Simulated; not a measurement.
SiNH4Cl3: results and run times by method

SiNH4Cl3 has 9 atoms, and is taken here as neutral and with spin multiplicity 1. A run at the CCSD(T)/def2-TZVPP level (255 basis functions) needed 93 s, on 8 threads of an Arm Neoverse V2. Every run below took under five minutes.

Neighbour distances: Si–Cl 2.03 to 2.04 Å, Si–N 1.69 Å, N–H 1.01 Å, H–H 0.75 Å. No bond of normal length joins SiNH2Cl3 and H2, which come within 2.85 Å. The geometry need not be a minimum. Single points, run with an electronic-structure code. Each run used 8 threads of an Arm Neoverse V2.

Method     Basis                       Energy (hartree)  Correlation energy (hartree)  HOMO–LUMO gap (eV)  Wall time  Notes
BLYP-D4    def2-TZVPP (255 functions)  −1727.48220       –                             –                   1.7 s
PBE-D4     def2-TZVPP (255 functions)  −1726.72442       –                             –                   1.7 s
B97M-V     def2-TZVPP (255 functions)  −1727.06423       –                             –                   7.0 s
r²SCAN-D4  def2-TZVPP (255 functions)  −1727.35958       –                             –                   3.2 s
HF         STO-3G (45 functions)       −1705.54427       –                             –                   0.15 s
B3LYP-D4   def2-TZVPP (255 functions)  −1727.58328       –                             –                   2.3 s
PBE0-D4    def2-TZVPP (255 functions)  −1726.86933       –                             8.60                2.8 s
ωB97M-V    def2-TZVPP (255 functions)  −1727.39180       –                             –                   6.0 s
B2PLYP     def2-TZVPP (255 functions)  −1726.94786       –                             –                   3.8 s      21 frozen orbitals
MP2        def2-QZVPP (457 functions)  −1725.52209       −1.01223                      –                   12 s       21 frozen orbitals
RPA@PBE    def2-TZVPP (255 functions)  −1725.91791       −1.51970                      –                   3.5 s      21 frozen orbitals
CCSD(T)    def2-TZVPP (255 functions)  −1725.48605       −1.02674                      –                   93 s       21 frozen orbitals

On like hardware and at like settings, B2PLYP/def2-TZVPP took about 2.3 times as long as PBE-D4/def2-TZVPP, RPA@PBE/def2-TZVPP about 2.1 times and CCSD(T)/def2-TZVPP about 56 times. No ratio to PBE-D4/def2-TZVPP is drawn for MP2/def2-QZVPP, since the runs differ in settings.

The CCSD(T)/def2-TZVPP run was launched with:
    dft run in.yaml --threads 8 --pin off --events-out ev --progress --plain --max-ram 19148MiB

Times are wall-clock times, each measured once on a host shared with other jobs, which makes it rough. The program was a development build of December 2026, and later builds may differ in speed. Unless noted, its times include a search for a lower state from other starts. Results belong to these settings; their convergence is not shown here.
